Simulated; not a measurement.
# How long does CCSD(T) take for TaNH3SOF?

TaNH3SOF (SMILES [NH2][Ta]([OH])([F])=[S]) has 8 atoms, and is taken here as neutral and with spin multiplicity 1. A run at the CCSD(T)/def2-TZVPP level (233 basis functions) needed 2.7 min, on 4 threads of an AMD EPYC 7B13 (Zen 3). Every run below took under five minutes.

Neighbour distances include: Ta–S 2.16 Å, Ta–F 1.88 Å, Ta–O 1.89 Å, Ta–N 1.96 Å. Single points, run with an electronic-structure code. Settings: core potential. Hardware for each run: 4 threads of an AMD EPYC 7B13 (Zen 3).

| Method | Basis | Energy (hartree) | Correlation energy (hartree) | HOMO–LUMO gap (eV) | Dipole (D) | Wall time | Notes |
| --- | --- | --- | --- | --- | --- | --- | --- |
| LDA | def2-TZVPP (233 functions) | −684.11523 | – | 4.12 | – | 1.1 s |  |
| BLYP-D4 | def2-TZVPP (233 functions) | −687.17693 | – | 4.11 | – | 2.0 s |  |
| B97M-V | def2-TZVPP (233 functions) | −687.04132 | – | 4.67 | – | 6.5 s |  |
| r²SCAN-D4 | def2-TZVPP (233 functions) | −687.11066 | – | 4.57 | 3.54 | 4.5 s | also forces |
| HSE06-D4 | def2-TZVPP (233 functions) | −686.80060 | – | 5.36 | – | 2.9 s |  |
| PBE0-D4 | def2-TZVPP (233 functions) | −686.81905 | – | 6.14 | – | 2.6 s |  |
| ωB97X-V | def2-TZVPP (233 functions) | −687.02812 | – | 10.54 | – | 7.0 s |  |
| PBE-QIDH | def2-TZVPP (233 functions) | −686.60907 | – | – | – | 5.0 s | 8 frozen orbitals |
| MP2 | def2-QZVPP (412 functions) | −686.21291 | −1.41326 | – | – | 14 s | 8 frozen orbitals |
| RPA@PBE | def2-TZVPP (233 functions) | −686.61986 | −1.92781 | – | – | 4.8 s | 8 frozen orbitals |
| CCSD(T) | def2-TZVPP (233 functions) | −686.11858 | −1.34149 | – | – | 2.7 min | 8 frozen orbitals |

On like hardware and at like settings, PBE-QIDH/def2-TZVPP took about 4.4 times as long as LDA/def2-TZVPP, RPA@PBE/def2-TZVPP about 4.1 times and CCSD(T)/def2-TZVPP about 140 times. No ratio to LDA/def2-TZVPP is drawn for r²SCAN-D4/def2-TZVPP or MP2/def2-QZVPP, since the runs differ in settings.

The CCSD(T)/def2-TZVPP run was launched with `dft run in.yaml --threads 4 --pin off --events-out ev --progress --plain --max-ram 10444MiB`.

Times are wall-clock times, each measured once on a shared host, where other jobs can slow it. The program was a development build of December 2026, and later builds may differ in speed. Unless noted, its times include a search for a lower state from other starts. Results belong to these settings; their convergence is not shown here.
